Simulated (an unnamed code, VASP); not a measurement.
# What PBE and HSE06 cost for SnSe2

The system is a crystal of composition SnSe2. A run at the HSE06 level (3 atoms, 4×4×4 k mesh) needed 34 min in VASP, with 1 MPI rank on an AMD EPYC 7R13 (Zen 3).

Cell: 3 atoms, space group Fm-3m, edges of 4.818 Å, angles of 60°, 26.36 Å³ per atom. Single points, computed with VASP 6.6.1. Settings: a 4×4×4 k mesh; no spin polarisation.

| Method | Basis | Gap (eV) | Pressure (GPa) | Wall time | Hardware |
| --- | --- | --- | --- | --- | --- |
| PBE | PAW (Se, Sn_d), 520 eV | none | 1.7 | 16 s | 1 MPI rank, AMD EPYC 7R13 (Zen 3) |
| r²SCAN | PAW (Se, Sn_d), 550 eV | none | 0.0 | 43 s | 1 MPI rank, Intel Xeon (Emerald Rapids) |
| HSE06 | PAW (Se, Sn_d), 520 eV | none | −1.2 | 34 min | 1 MPI rank, AMD EPYC 7R13 (Zen 3) |

On like hardware and at like settings, HSE06 took about 130 times as long as PBE. No ratio to PBE is drawn for r²SCAN, since the runs differ in hardware and settings. The times of r²SCAN and HSE06 include a first step with PBE, which took 12 s and 12 s.

The cell is the same as above. Single points with forces and stress, run with the unnamed code. Settings: no spin polarisation.

| Method | Basis | k mesh | Gap (eV) | Pressure (GPa) | Hardware | Notes |
| --- | --- | --- | --- | --- | --- | --- |
| PBEsol | PAW, 420 eV | 4×4×4 | none | −1.2 | 4 threads, Arm Neoverse N1 |  |
| r²SCAN | PAW, 500 eV | 6×6×6 | none | 0.0 | 2 threads, Intel Xeon Platinum 8488C (Sapphire Rapids) | also bands on a path and fields on a grid |
| HSE06 | PAW, 420 eV | 4×4×4 | none | −1.1 | 4 threads, Arm Neoverse N1 |  |

Starting cell: 3 atoms, space group Fm-3m, edges of 4.778 Å, angles of 60°, 25.71 Å³ per atom. Relaxation of cell and atoms, computed with VASP 6.6.1. Settings: plane waves to 550 eV with PAW (Se, Sn_d); a 6×6×6 k mesh; no spin polarisation. r²SCAN+rVV10 took 7.9 min with 1 MPI rank on an AMD EPYC (Zen 5). Result: relaxed volume 26.01 Å³/atom, no gap.

The time of r²SCAN+rVV10 includes a first relaxation with PBE, which took 56 s.

Each step of the HSE06 (VASP) run was launched with `mpirun -np 1 vasp_std > vasp.out`.

Times are wall-clock times, each measured once on a shared host, where other jobs can slow it. Results belong to these settings; their convergence is not shown here.
